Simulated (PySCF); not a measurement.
The cost of calculations on C6H7ClO2

C6H7ClO2 (SMILES C=CC(Cl)C=COC=O) has 16 atoms, and is taken here as neutral and with spin multiplicity 1. An NMR calculation at the PBE0/pcSseg-1 level (195 basis functions) took 34 s in PySCF, on 1 thread of an Arm Neoverse V2.

Neighbour distances: C–Cl 1.82 Å, C–O 1.19 to 1.38 Å, C–C 1.32 to 1.49 Å, C–H 1.08 to 1.10 Å. NMR calculations, computed with PySCF 2.14.0 (with in-house routines). Settings: density fitting. Each run used 1 thread of an Arm Neoverse V2.

Method  Basis                     Mean C shielding (ppm)  Mean H shielding (ppm)  HOMO–LUMO gap (eV)  Wall time  Notes
LDA     pcSseg-1 (195 functions)  53.2                    24.90                   4.13                31 s
KT3     6-31G (99 functions)      88.8                    26.82                   4.30                23 s       also field gradients and a triplet excitation
PBE0    pcSseg-1 (195 functions)  60.8                    25.43                   6.35                34 s       also field gradients

No ratio to LDA/pcSseg-1 is drawn for PBE0/pcSseg-1, since the runs differ in settings.

Times are wall-clock times, each measured once on a host shared with other jobs, which makes it rough. Results belong to these settings; their convergence is not shown here.
